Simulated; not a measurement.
The cost of calculations on Ca32TeF63

The system is a supercell of composition Ca32TeF63 with a charge of +1 per cell. A run at the HSE06 level (96 atoms, 1×1×1 shifted k mesh) took 62 s, on one NVIDIA GB200 GPU and 8 threads of an Arm Neoverse V2. Every run below took under five minutes.

Cell: 96 atoms, edges of 10.843 Å, angles of 90°, 13.28 Å³ per atom. Single point with forces, populations and analysis of states, computed with an electronic-structure code. Settings: plane waves to 420 eV with PAW; a 1×1×1 shifted k mesh; spin-polarised; symmetry off. HSE06 took 62 s on one NVIDIA GB200 GPU and 8 threads of an Arm Neoverse V2. Result: gap 1.89 eV, largest force 0.040 eV/Å, net moment 2.00 μB.

Starting cell: 96 atoms, edges of 10.843 Å, angles of 90°, 13.28 Å³ per atom. Its atoms' positions may differ from those above. Relaxation of the atoms, run with an electronic-structure code. Further output: populations. Settings: plane waves to 420 eV with PAW; a 1×1×1 shifted k mesh; spin-polarised; symmetry off. PBEsol took 10 s on one NVIDIA GB200 GPU and 8 threads of an Arm Neoverse V2. Result: gap 0.56 eV, net moment 2.00 μB.

The HSE06 run was launched with:
    dft run in.yaml --threads 8 --pin off --max-ram 118750MiB --runs-dir r --events-out ev --progress --plain --backend cuda --devices 0, --max-vram 170GiB

Times are wall-clock times, each measured once on a host shared with other jobs, which makes it rough. Other jobs may have used the GPU too. The times of the program are those of a development build of December 2026. With spin, its times can include a search for a lower state. Gaps lie between the cell's highest filled and lowest empty level on the k mesh. The results hold for the settings shown, and need not be converged.
